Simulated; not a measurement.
# What PBE and PBE0 cost for C10H26AlN

C10H26AlN has 38 atoms, and is taken here as neutral and with spin multiplicity 3, which need not be its ground state. A run at the PBE0-D4/def2-SVP level (302 basis functions) needed 91 s, on 4 threads of an Intel Xeon 6975P-C (Granite Rapids). Every run below took under five minutes.

Neighbour distances include: Al–N 2.10 Å, Al–C 2.01 Å, C–N 1.51 Å, C–C 1.53 to 1.54 Å. Single points, computed with an electronic-structure code. Settings: def2-SVP (302 functions); unrestricted; no search from other starts. Hardware for each run: 4 threads of an Intel Xeon 6975P-C (Granite Rapids).
- PBE-D4 (started from an earlier run): 11 s; energy −692.58754 hartree
- r²SCAN-D4 (started from an earlier run): 19 s; energy −693.02269 hartree
- PBE0-D4: 91 s; energy −692.68446 hartree

No ratio to PBE-D4 is drawn for r²SCAN-D4 or PBE0-D4, because of different settings or a start from an earlier run.

The PBE0-D4 run was launched with `dft run in.yaml --threads 4 --pin off --events-out ev --progress --plain --max-ram 6963MiB`.

Each time is the wall time of a single run on a host shared with other jobs, which makes it rough. The program was a development build of December 2026, and later builds may differ in speed. Results belong to these settings; their convergence is not shown here.
